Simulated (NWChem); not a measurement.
# CH3AlClO at 2 levels of theory: results, times and hardware

CH3AlClO (SMILES C[O][Al][Cl]) has 7 atoms, and is taken here as neutral and with spin multiplicity 2. A run at the B3LYP/6-31G* level (74 basis functions) took 34 s in NWChem, on 1 thread of an Intel Xeon 6975P-C (Granite Rapids).

Neighbour distances: Al–Cl 2.12 Å, Al–O 1.68 Å, C–O 1.40 Å, C–H 1.09 to 1.10 Å. Single points with forces, run with NWChem 7.3.0. Settings: unrestricted. Each run used 1 thread of an Intel Xeon 6975P-C (Granite Rapids).

| Method | Basis | Energy (hartree) | Dipole (D) | Wall time | Notes |
| --- | --- | --- | --- | --- | --- |
| HF | 3-21G (50 functions) | −811.82532 | 2.34 | 3.3 s |  |
| B3LYP | 6-31G* (74 functions) | −817.83345 | 1.41 | 34 s | Cartesian functions |

No cost ratio is given, since the runs differ in settings.

The B3LYP/6-31G* run was launched with `python run.py`.

Each time is the wall time of a single run on a shared host, where other jobs can slow it. Results belong to these settings; their convergence is not shown here.
